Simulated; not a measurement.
# C2N2: results and run times by method

C2N2 has 4 atoms, and is taken here with a charge of +1 and with spin multiplicity 2. A run at the CCSD(T)/def2-QZVPP level (228 basis functions) took 13 s, on one NVIDIA H100 GPU and 2 threads of an AMD EPYC 7R13 (Zen 3). Every run below took under a minute.

Neighbour distances: C–N 1.15 Å, C–C 1.38 Å. Single points, run with an electronic-structure code. Settings: unrestricted.

| Method | Basis | Energy (hartree) | Correlation energy (hartree) | Wall time | Hardware | Notes |
| --- | --- | --- | --- | --- | --- | --- |
| PBE-D4 | def2-TZVPP (124 functions) | −185.03375 | – | 7.0 s | 2 threads, AMD EPYC 7R13 (Zen 3) |  |
| r²SCAN-D4 | def2-TZVPP (124 functions) | −185.13910 | – | 19 s | 2 threads, AMD EPYC 7R13 (Zen 3) |  |
| B3LYP-D4 | def2-TZVPP (124 functions) | −185.24577 | – | 2.3 s | 2 threads, AMD EPYC 7R13 (Zen 3) |  |
| PBE0-D4 | def2-TZVPP (124 functions) | −185.01883 | – | 2.8 s | 2 threads, AMD EPYC 7R13 (Zen 3) |  |
| ωB97M-V | def2-TZVPP (124 functions) | −185.19116 | – | 4.5 s | 2 threads, AMD EPYC 7R13 (Zen 3) |  |
| B2PLYP | def2-TZVPP (124 functions) | −185.09979 | – | 2.9 s | 2 threads, AMD EPYC 7R13 (Zen 3) | 4 frozen orbitals |
| CCSD(T) | def2-TZVPP (124 functions) | −184.86092 | −0.64649 | 8.1 s | 1 × NVIDIA H100 + 2 threads, AMD EPYC 7R13 (Zen 3) | 4 frozen orbitals |
| CCSD(T) | def2-QZVPP (228 functions) | −184.90374 | −0.68215 | 13 s | 1 × NVIDIA H100 + 2 threads, AMD EPYC 7R13 (Zen 3) | 4 frozen orbitals |

No ratio to PBE-D4/def2-TZVPP is drawn for the higher levels, because of different hardware or settings or searches for a lower state. ⟨S²⟩ of the unrestricted determinant reaches 1.00, against 0.75 for a pure spin state. A busy host probably lengthened these runs.

The CCSD(T)/def2-QZVPP run was launched with `dft run in.yaml --threads 2 --pin off --events-out ev --progress --plain --max-ram 22528MiB --backend cuda --devices 0, --max-vram 18GiB`.

Times are wall-clock times, each measured once on a host shared with other jobs, which makes it rough. Other jobs may have used the GPU too. The program was a development build of December 2026, and later builds may differ in speed. Unless noted, its times include a search for a lower state from other starts. The results hold for the settings shown, and need not be converged.
